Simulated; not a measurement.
# What PBE and HSE06 cost for Rb2SnCl6

The system is a crystal of composition Rb2SnCl6. A run at the HSE06 level (9 atoms, 4×4×4 k mesh) finished in 90 s, on one NVIDIA H100 GPU and 2 threads of an AMD EPYC 7R13 (Zen 3). Every run below took under five minutes.

Cell: 9 atoms, space group Fm-3m, edges of 7.203 Å, angles of 60°, 29.36 Å³ per atom. Single points with forces, stress and bands on a path, computed with an electronic-structure code. Settings: a 4×4×4 k mesh; no spin polarisation.

| Method | Basis | Gap (eV) | Pressure (GPa) | Largest force (eV/Å) | Wall time | Hardware | Notes |
| --- | --- | --- | --- | --- | --- | --- | --- |
| PBE | PAW, 420 eV | 2.58 | 1.4 | 0.196 | 4.7 s | 2 threads, Arm Neoverse V1 |  |
| r²SCAN | PAW, 500 eV | 3.05 | 0.0 | 0.001 | 7.3 s | 2 threads, AMD EPYC 7R13 (Zen 3) | also fields on a grid |
| HSE06 | PAW, 420 eV | 3.89 | 0.2 | 0.139 | 90 s | 1 × NVIDIA H100 + 2 threads, AMD EPYC 7R13 (Zen 3) |  |
| PBE0 | PAW, 420 eV | 4.63 | 0.2 | 0.151 | 81 s | 1 × NVIDIA H100 + 2 threads, AMD EPYC 7R13 (Zen 3) |  |

No ratio to PBE is drawn for r²SCAN, HSE06 or PBE0, since the runs differ in hardware or settings. From PBE to HSE06 the gap goes from 2.58 to 3.89 eV.

Starting cell: 9 atoms, space group Fm-3m, edges of 7.141 Å, angles of 60°, 28.61 Å³ per atom. Relaxations of cell and atoms, run with an electronic-structure code. Settings: no spin polarisation.

| Method | Basis | k mesh | Relaxed volume (Å³/atom) | Gap (eV) | Wall time | Hardware |
| --- | --- | --- | --- | --- | --- | --- |
| PBE | PAW, 420 eV | 4×4×4 | 31.62 | 2.52 | 9.1 s | 2 threads, AMD EPYC 7R13 (Zen 3) |
| r²SCAN | PAW (an earlier set), 500 eV | 6×6×6 | 29.30 | 3.05 | 22 s | 4 threads, Intel Xeon Platinum 8488C (Sapphire Rapids) |

No cost ratio is given, since the runs differ in hardware and settings.

The r²SCAN (relaxation) run was launched with `dft run input.yaml --threads 4 --pin off --max-ram 10240MiB --backend cpu --events-out ev --progress --plain --runs-dir out`.

Times are wall-clock times, each measured once on a host shared with other jobs, which makes it rough. Other jobs may have used the GPU too. The times of the program are those of a development build of December 2026. Gaps are read on the k mesh, which can miss the band edges. The results hold for the settings shown, and need not be converged.
